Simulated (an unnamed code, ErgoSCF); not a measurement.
What KT2 and PBE0 cost for C2HLi

C2HLi has 4 atoms, and is taken here with a charge of +1 and with spin multiplicity 2. A run at the PBE0/def2-TZVPD level (100 basis functions) needed 3.6 s in the unnamed code, on 1 thread of an Intel Xeon Platinum 8259CL (Cascade Lake). Every run below took under ten seconds.

Neighbour distances: C–C 1.24 Å, Li–C 1.90 Å, C–H 1.08 Å. Single point, computed with the unnamed code. Settings: def2-TZVPD (100 functions); unrestricted. PBE0 took 3.6 s on 1 thread of an Intel Xeon Platinum 8259CL (Cascade Lake). Result: energy −83.84631 hartree.

Another geometry was used too. Neighbour distances: C–C 1.21 Å, Li–C 1.84 Å, C–H 1.06 Å. Single point, run with ErgoSCF 3.8. Settings: def2-SVP (42 functions); unrestricted. KT2 took 5.4 s on 1 thread of an Intel Xeon Platinum 8581C (Emerald Rapids). Result: energy −85.41886 hartree.

The PBE0/def2-TZVPD run was launched with:
    dft run input.yaml --threads 1 --pin off --max-ram 2610MiB --events-out events.jsonl --progress --plain --runs-dir runs

Times are wall-clock times, each measured once on a host shared with other jobs, which makes it rough. The unnamed code was a development build of December 2026, and later builds may differ in speed. Unless noted, its times include a search for a lower state from other starts. Results belong to these settings; their convergence is not shown here.
